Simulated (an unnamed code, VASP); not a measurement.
# Timings for TiSe3: r²SCAN

The system is a crystal of composition TiSe3. A relaxation of cell and atoms at the r²SCAN level (4 atoms, 12×12×12 k mesh) finished in 2.3 min in the unnamed code, on 1 thread of an Intel Xeon Platinum 8581C (Emerald Rapids).

Starting cell: 4 atoms, space group Pm-3m, edges of 4.319 Å, angles of 90°, 20.14 Å³ per atom. Relaxation of cell and atoms, run with the unnamed code. Further output: populations. Settings: plane waves to 500 eV with PAW; a 12×12×12 k mesh; spin-polarised. r²SCAN took 2.3 min on 1 thread of an Intel Xeon Platinum 8581C (Emerald Rapids). Result: relaxed volume 20.07 Å³/atom, no gap, net moment 1.40 μB.

Starting cell: 4 atoms, space group Pm-3m, edges of 4.297 Å, angles of 90°, 19.83 Å³ per atom. Relaxation of cell and atoms, computed with VASP 6.6.1. Further output: populations. Settings: plane waves to 600 eV with PAW (Se, Ti_sv); a 12×12×12 k mesh; spin-polarised; PBE. Result: relaxed volume 19.60 Å³/atom, no gap.

A busy host probably lengthened the run of PBE.

The r²SCAN run was launched with `dft run input.yaml --threads 1 --pin off --max-ram 2560MiB --backend cpu --events-out ev --progress --plain --runs-dir out`.

Times are wall-clock times, each measured once on a shared host, where other jobs can slow it. The unnamed code was a development build of December 2026, and later builds may differ in speed. With spin, its times can include a search for a lower state. Some runs may not have reached the lowest state. Results belong to these settings; their convergence is not shown here.
